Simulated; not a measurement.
The cost of calculations on CHOSi

CHOSi has 4 atoms, and is taken here with a charge of +1 and with spin multiplicity 1. A geometry optimisation at the PBE0-D4/def2-SVP level (51 basis functions) took 48 s, on 1 thread of an Arm Neoverse V1. Every run below took under a minute.

Neighbour distances at the start: Si–C 1.92 Å, C–O 1.12 Å, C–H 1.09 Å. Geometry optimisation, computed with an electronic-structure code. Settings: def2-SVP (51 functions); unrestricted. PBE0-D4 took 48 s on 1 thread of an Arm Neoverse V1. Result: energy −402.61706 hartree.

Neighbour distances at the start: Si–C 1.79 Å, C–O 1.23 Å, C–H 1.06 Å. Geometry optimisation, run with an electronic-structure code. Settings: def2-SVP (51 functions). PBE-D4 took 9.5 s on 2 threads of an Arm Neoverse V2. Result: energy −402.60046 hartree.

The PBE0-D4 run was launched with:
    dft run input.yaml --threads 1 --pin off --max-ram 2048MiB --backend cpu --events-out ev --progress --plain --runs-dir out

Each time is the wall time of a single run on a shared host, where other jobs can slow it. The program was a development build of December 2026, and later builds may differ in speed. Unless noted, its times include a search for a lower state from other starts. Results belong to these settings; their convergence is not shown here.
